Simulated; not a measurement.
# What PBEsol and HSE06 cost for CuIn63P64

The system is a supercell of composition CuIn63P64 with a charge of −1 per cell. A run at the HSE06 level (128 atoms, 1×1×1 shifted k mesh) took 9.7 min, on one NVIDIA GB200 GPU and 8 threads of an Arm Neoverse V2. Every run below took under ten minutes.

Cell: 128 atoms, edges of 16.626 Å, angles of 60°, 25.39 Å³ per atom. Single point with forces, populations and analysis of states, computed with an electronic-structure code. Settings: plane waves to 420 eV with PAW; a 1×1×1 shifted k mesh; spin-polarised; symmetry off. HSE06 took 9.7 min on one NVIDIA GB200 GPU and 8 threads of an Arm Neoverse V2. Result: largest force 0.504 eV/Å.

At one k point in this cell, the results of HSE06 may be off. The forces show that the atoms are well away from equilibrium.

Starting cell: 128 atoms, edges of 16.626 Å, angles of 60°, 25.39 Å³ per atom. Its atoms' positions may differ from those above. Relaxation of the atoms, run with an electronic-structure code. Further output: populations. Settings: plane waves to 420 eV with PAW; a 1×1×1 shifted k mesh; spin-polarised; symmetry off. PBEsol took 22 s on one NVIDIA GB200 GPU and 8 threads of an Arm Neoverse V2. Result: no gap, net moment 0.99 μB.

The HSE06 run was launched with `dft run in.yaml --threads 8 --pin off --max-ram 118750MiB --runs-dir r --events-out ev --progress --plain --backend cuda --devices 0, --max-vram 170GiB`.

Each time is the wall time of a single run on a host shared with other jobs, which makes it rough. Other jobs may have used the GPU too. The times of the program are those of a development build of December 2026. With spin, its times can include a search for a lower state. The 1×1×1 mesh is coarse, and a denser one would cost more. The results hold for the settings shown, and need not be converged.
